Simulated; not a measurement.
# Timings for Hf9Cu20O15: PBE and r²SCAN

The system is an interface cell of composition Hf9Cu20O15. A relaxation of the atoms at the r²SCAN+rVV10 level (44 atoms, 12×12×1 k mesh) finished in 2.2 min, on one NVIDIA H100 GPU and 4 threads of an AMD EPYC 7R13 (Zen 3). Every run below took under five minutes.

Starting cell: 44 atoms, edges of 9.443, 3.569 and 26.753 Å, angles of 90°, 90° and 100.9°. Relaxation of the atoms, run with an electronic-structure code. Settings: plane waves to 500 eV with PAW (an earlier set); a 12×12×1 k mesh; no spin polarisation. r²SCAN+rVV10 took 2.2 min on one NVIDIA H100 GPU and 4 threads of an AMD EPYC 7R13 (Zen 3). Result: no gap.

Another structure of this composition, at the start: 44 atoms, edges of 9.538, 3.605 and 26.916 Å, angles of 90°, 90° and 100.9°. Relaxation of the atoms, run with an electronic-structure code. Settings: plane waves to 420 eV with PAW (an earlier set); a 10×10×1 k mesh; no spin polarisation. PBE took 2.5 min on one NVIDIA H100 GPU and 4 threads of an AMD EPYC 7R13 (Zen 3). Result: no gap.

Times are wall-clock times, each measured once on a host shared with other jobs, which makes it rough. Other jobs may have used the GPU too. The times of the program are those of a development build of December 2026. Results belong to these settings; their convergence is not shown here.
